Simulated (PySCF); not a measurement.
# How long does PBE0 take for C6H13N?

C6H13N (SMILES [H]N=CC(C)C(C)C) has 20 atoms, and is taken here as neutral and with spin multiplicity 1. An NMR calculation at the PBE0/pcSseg-1 level (184 basis functions) took 68 s in PySCF, on 1 thread of an Intel Xeon at 2.5 GHz. Every run below took under five minutes.

Neighbour distances: C–N 1.27 Å, C–C 1.50 to 1.55 Å, N–H 1.02 Å, C–H 1.10 to 1.11 Å. TDDFT calculation with polarisability, run with PySCF 2.14.0 (with in-house routines). Settings: def2-SVPD (244 functions); density fitting; continuum solvent, tetrahydrofuran. CAM-B3LYP (6 singlets) took 1.9 min on 1 thread of an Intel Xeon at 2.5 GHz. Result: lowest singlet excitation 5.39 eV, HOMO–LUMO gap 9.96 eV.

The geometry is the same as above. NMR calculation with field gradients, run with PySCF 2.14.0 (with in-house routines). Settings: pcSseg-1 (184 functions); density fitting; continuum solvent, tetrahydrofuran. PBE0 took 68 s on 1 thread of an Intel Xeon at 2.5 GHz. Result: mean C shielding 129.3 ppm, mean H shielding 28.91 ppm, HOMO–LUMO gap 7.42 eV.

Each time is the wall time of a single run on a host shared with other jobs, which makes it rough. Results belong to these settings; their convergence is not shown here.
